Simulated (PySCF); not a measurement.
# C3H9EuO3 at 3 levels of theory: results, times and hardware

C3H9EuO3 has 16 atoms, and is taken here as neutral and with spin multiplicity 1. A run at the PBE0 level (162 basis functions) needed 9.6 s in PySCF, on 4 threads of an Arm Neoverse V2, building on an earlier run. Every run below took under ten seconds.

Neighbour distances: Eu–O 2.10 Å, C–O 1.39 Å, C–H 1.11 Å. Single points with forces, computed with PySCF 2.14.0. Settings: Eu lcecp-1-SVP with ECP52, O def2-SVP, C def2-SVP, H def2-SVP (162 functions); density fitting; 6 f electrons in the core, outside the multiplicity; started from an earlier run. Hardware for each run: 4 threads of an Arm Neoverse V2.

| Method | Energy (hartree) | HOMO–LUMO gap (eV) | Wall time |
| --- | --- | --- | --- |
| PBE | −380.21455 | 3.20 | 8.8 s |
| revPBE | −380.53762 | 3.27 | 8.7 s |
| PBE0 | −380.21183 | 5.45 | 9.6 s |

No ratio to PBE is drawn for PBE0, because of a start from an earlier run.

The PBE0 run was launched with `OMP_NUM_THREADS=4 python run.py`.

Times are wall-clock times, each measured once on a host shared with other jobs, which makes it rough. Results belong to these settings; their convergence is not shown here.
